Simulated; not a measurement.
PHSe at 10 levels of theory: results, times and hardware

PHSe has 3 atoms, and is taken here as neutral and with spin multiplicity 5, which need not be its ground state. A run at the CCSD(T)/def2-QZVPP level (189 basis functions) finished in 36 min, on 1 thread of an Arm Neoverse V2.

Neighbour distances: P–Se 2.22 Å, Se–H 1.47 Å. Single points, computed with an electronic-structure code.

Method   Basis                       Energy (hartree)  Correlation energy (hartree)  Wall time  Hardware                                            Notes
BLYP     def2-QZVPP (189 functions)  −2743.38783       –                             26 s       1 thread, Arm Neoverse V2                           unrestricted
PBE      def2-QZVPP (189 functions)  −2742.83385       –                             26 s       1 thread, Arm Neoverse V2                           unrestricted
B97M-V   def2-QZVPP (189 functions)  −2742.81521       –                             75 s       1 thread, Arm Neoverse V2                           unrestricted
r²SCAN   def2-QZVPP (189 functions)  −2743.31096       –                             58 s       1 thread, Arm Neoverse V2                           unrestricted
HF       def2-QZVPP (189 functions)  −2741.04720       –                             32 s       1 thread, Arm Neoverse V2                           unrestricted
B3LYP    def2-QZVPP (189 functions)  −2743.40050       –                             43 s       1 thread, Arm Neoverse V2                           unrestricted
PBE0     def2-QZVPP (189 functions)  −2742.93593       –                             23 s       1 thread, Arm Neoverse V2                           unrestricted
ωB97M-V  def2-QZVPP (189 functions)  −2743.17792       –                             68 s       1 thread, Arm Neoverse V2                           unrestricted
B2PLYP   def2-QZVPP (189 functions)  −2742.80736       –                             30 s       1 thread, Arm Neoverse V2                           19 frozen orbitals; unrestricted
CCSD(T)  def2-TZVPP (104 functions)  −2741.27560       −0.29567                      6.0 s      1 × NVIDIA H100 + 2 threads, AMD EPYC 7R13 (Zen 3)  19 frozen orbitals; restricted open-shell
CCSD(T)  def2-QZVPP (189 functions)  −2741.35479       −0.31636                      36 min     1 thread, Arm Neoverse V2                           19 frozen orbitals; restricted open-shell

No ratio to PBE/def2-QZVPP is drawn for the higher levels, because of different hardware or settings or searches for a lower state.

The CCSD(T)/def2-QZVPP run was launched with:
    dft run in.yaml --threads 1 --pin off --events-out ev --progress --plain --max-ram 2393MiB

Times are wall-clock times, each measured once on a host shared with other jobs, which makes it rough. Other jobs may have used the GPU too. The times of the program are those of a development build of December 2026. Unless noted, its times include a search for a lower state from other starts. The results hold for the settings shown, and need not be converged.
